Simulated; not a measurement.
# The cost of calculations on C4H6BClSi

C4H6BClSi (SMILES BC1=C[SiH](Cl)C=C1) has 13 atoms, and is taken here as neutral and with spin multiplicity 1. A run at the CCSD(T)/def2-SVP level (136 basis functions) needed 48 s, on 2 threads of an Intel Xeon at 2.5 GHz (Skylake/Cascade Lake). Every run below took under a minute.

Neighbour distances include: Si–Cl 2.08 Å, Si–C 1.86 to 1.88 Å, C–C 1.35 to 1.50 Å, B–C 1.55 Å. Single points, computed with an electronic-structure code. Hardware for each run: 2 threads of an Intel Xeon at 2.5 GHz (Skylake/Cascade Lake).

| Method | Basis | Energy (hartree) | Correlation energy (hartree) | Wall time | Notes |
| --- | --- | --- | --- | --- | --- |
| MP2 | def2-TZVPP (323 functions) | −929.20114 | −1.02326 | 37 s | 15 frozen orbitals |
| CCSD(T) | def2-SVP (136 functions) | −928.63598 | −0.91669 | 48 s | 15 frozen orbitals |

No ratio is drawn from the two times, since the runs differ in settings.

Another geometry was used too. Neighbour distances include: Si–Cl 2.02 Å, Si–C 1.89 Å, C–C 1.34 to 1.47 Å, B–C 1.55 Å. Single point, computed with an electronic-structure code. Settings: def2-SVP (136 functions); no search from other starts. r²SCAN-D4 took 7.5 s on 2 threads of an Intel Xeon at 2.5 GHz (Skylake/Cascade Lake). Result: energy −930.03134 hartree, HOMO–LUMO gap 2.78 eV.

The CCSD(T)/def2-SVP run was launched with `dft run input.yaml --threads 2 --pin off --max-ram 5220MiB --events-out events.jsonl --progress --plain --runs-dir runs`.

Each time is the wall time of a single run on a host shared with other jobs, which makes it rough. The program was a development build of December 2026, and later builds may differ in speed. Unless noted, its times include a search for a lower state from other starts. Results belong to these settings; their convergence is not shown here.
